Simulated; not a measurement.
How long does CCSD(T) take for Mg2Si?

Mg2Si has 3 atoms, and is taken here as neutral and with spin multiplicity 5, which need not be its ground state. A run at the CCSD(T)/def2-TZVPP level (106 basis functions) needed 6.5 s, on 4 threads of an Arm Neoverse V1, building on an earlier run. Every run below took under ten seconds.

Neighbour distances: Mg–Si 2.56 Å. Single points, run with an electronic-structure code. Settings: unrestricted; no search from other starts. Each one ran with 4 threads of an Arm Neoverse V1.

Method        Basis                       Energy (hartree)  Correlation energy (hartree)  Wall time  Notes
PBE-D4        def2-TZVP (101 functions)   −689.16720        –                             0.95 s     started from an earlier run
B97M-V        def2-TZVP (101 functions)   −689.38664        –                             3.8 s      started from an earlier run
r²SCAN-D4     def2-TZVP (101 functions)   −689.47737        –                             2.8 s      started from an earlier run
HF            STO-3G (27 functions)       −679.55005        –                             0.10 s
B3LYP-D4      def2-TZVP (101 functions)   −689.61416        –                             1.2 s      started from an earlier run
CAM-B3LYP-D4  def2-TZVP (101 functions)   −689.54878        –                             1.4 s      started from an earlier run
ωB97X-V       def2-TZVP (101 functions)   −689.41335        –                             3.8 s      started from an earlier run
MP2           def2-TZVP (101 functions)   −688.53638        −0.43308                      0.55 s     7 frozen orbitals; started from an earlier run
RPA@PBE       def2-TZVP (101 functions)   −688.80986        −0.73563                      1.5 s      7 frozen orbitals; started from an earlier run
CCSD(T)       def2-TZVPP (106 functions)  −688.58168        −0.47835                      6.5 s      7 frozen orbitals; started from an earlier run

No ratio to PBE-D4/def2-TZVP is drawn for the higher levels, because of different settings or a start from an earlier run.

The CCSD(T)/def2-TZVPP run was launched with:
    dft run in.yaml --threads 4 --pin off --events-out ev --progress --plain --max-ram 3916MiB

Each time is the wall time of a single run on a host shared with other jobs, which makes it rough. The times of the program are those of a development build of December 2026. Results belong to these settings; their convergence is not shown here.
